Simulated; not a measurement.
# The cost of calculations on CH4ClSi2

CH4ClSi2 (SMILES [SiH]=C[SiH2]Cl) has 8 atoms, and is taken here as neutral and with spin multiplicity 2. A run at the r²SCAN-D4/def2-SVP level (88 basis functions) took 2.0 s, on 2 threads of an Intel Xeon 6975P-C (Granite Rapids). Every run below took under ten seconds.

Neighbour distances: Si–Cl 2.06 Å, Si–C 1.79 to 1.85 Å, Si–H 1.47 Å, C–H 1.08 Å. Single points, run with an electronic-structure code. Settings: unrestricted. Each run used 2 threads of an Intel Xeon 6975P-C (Granite Rapids).

| Method | Basis | Energy (hartree) | Wall time | Notes |
| --- | --- | --- | --- | --- |
| r²SCAN-D4 | def2-SVP (88 functions) | −1079.18326 | 2.0 s | no search from other starts |
| HF | STO-3G (36 functions) | −1065.46232 | 0.22 s |  |

No cost ratio is given, since the runs differ in settings. ⟨S²⟩ of the unrestricted determinant reaches 1.20, against 0.75 for a pure spin state.

The r²SCAN-D4/def2-SVP run was launched with `dft run input.yaml --threads 2 --pin off --max-ram 4350MiB --events-out events.jsonl --progress --plain --runs-dir runs`.

Times are wall-clock times, each measured once on a host shared with other jobs, which makes it rough. The times of the program are those of a development build of December 2026. Unless noted, its times include a search for a lower state from other starts. Results belong to these settings; their convergence is not shown here.
